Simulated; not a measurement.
What PBE and CCSDTQ cost for GaAsH

GaAsH has 3 atoms, and is taken here as neutral and with spin multiplicity 6, which need not be its ground state. A run at the CCSDTQ/cc-pVDZ level (59 basis functions) finished in 18 s, on one NVIDIA H100 GPU and 2 threads of an AMD EPYC 7R13 (Zen 3).

Neighbour distances: Ga–As 2.51 Å, Ga–H 1.62 Å. Single points, run with an electronic-structure code. Settings: unrestricted.

Method    Basis                    Energy (hartree)  Correlation energy (hartree)  Dipole (D)  Wall time  Hardware                                            Notes
PBE       cc-pVDZ (59 functions)   −4160.44097       –                             –           1.7 s      1 thread, AMD EPYC 7R13 (Zen 3)
r²SCAN    cc-pVDZ (59 functions)   −4161.05075       –                             2.55        4.2 s      1 thread, AMD EPYC 7R13 (Zen 3)                     also forces
HF        cc-pVDZ (59 functions)   −4157.84222       –                             –           1.6 s      1 thread, AMD EPYC 7R13 (Zen 3)
B3LYP     cc-pVDZ (59 functions)   −4161.15825       –                             –           2.3 s      1 thread, AMD EPYC 7R13 (Zen 3)
r²SCANh   cc-pVDZ (59 functions)   −4161.03695       –                             –           4.3 s      1 thread, AMD EPYC 7R13 (Zen 3)
ωB97M-V   cc-pVDZ (59 functions)   −4160.83761       –                             2.76        11 s       1 thread, AMD EPYC 7R13 (Zen 3)                     also forces
B2PLYP    cc-pVDZ (59 functions)   −4160.23124       –                             –           2.6 s      1 thread, AMD EPYC 7R13 (Zen 3)                     28 frozen orbitals
RPA@PBE   cc-pVDZ (59 functions)   −4158.02734       −0.22000                      –           2.0 s      1 thread, AMD EPYC 7R13 (Zen 3)                     28 frozen orbitals
CCSD(T)   cc-pVDZ (59 functions)   −4157.97238       −0.13016                      –           5.5 s      1 thread, AMD EPYC 7R13 (Zen 3)                     28 frozen orbitals; also forces
CCSD(T)   cc-pVTZ (100 functions)  −4158.14343       −0.15776                      –           19 s       1 thread, AMD EPYC 7R13 (Zen 3)                     28 frozen orbitals; also forces
CCSDT(Q)  cc-pVDZ (59 functions)   −4157.97338       −0.13115                      –           10 s       1 thread, AMD EPYC 7R13 (Zen 3)                     28 frozen orbitals
CCSDTQ    cc-pVDZ (59 functions)   −4157.97341       −0.13118                      –           18 s       1 × NVIDIA H100 + 2 threads, AMD EPYC 7R13 (Zen 3)  28 frozen orbitals

No ratio to PBE/cc-pVDZ is drawn for the higher levels, because of different hardware or settings or searches for a lower state. CCSDTQ/cc-pVDZ lies 1.03 millihartree below CCSD(T)/cc-pVDZ.

The CCSDTQ/cc-pVDZ run was launched with:
    dft run in.yaml --threads 2 --pin off --events-out ev --progress --plain --max-ram 24576MiB --backend cuda --devices 0, --max-vram 18GiB

Each time is the wall time of a single run on a host shared with other jobs, which makes it rough. Other jobs may have used the GPU too. The times of the program are those of a development build of December 2026. Unless noted, its times include a search for a lower state from other starts. The results hold for the settings shown, and need not be converged.
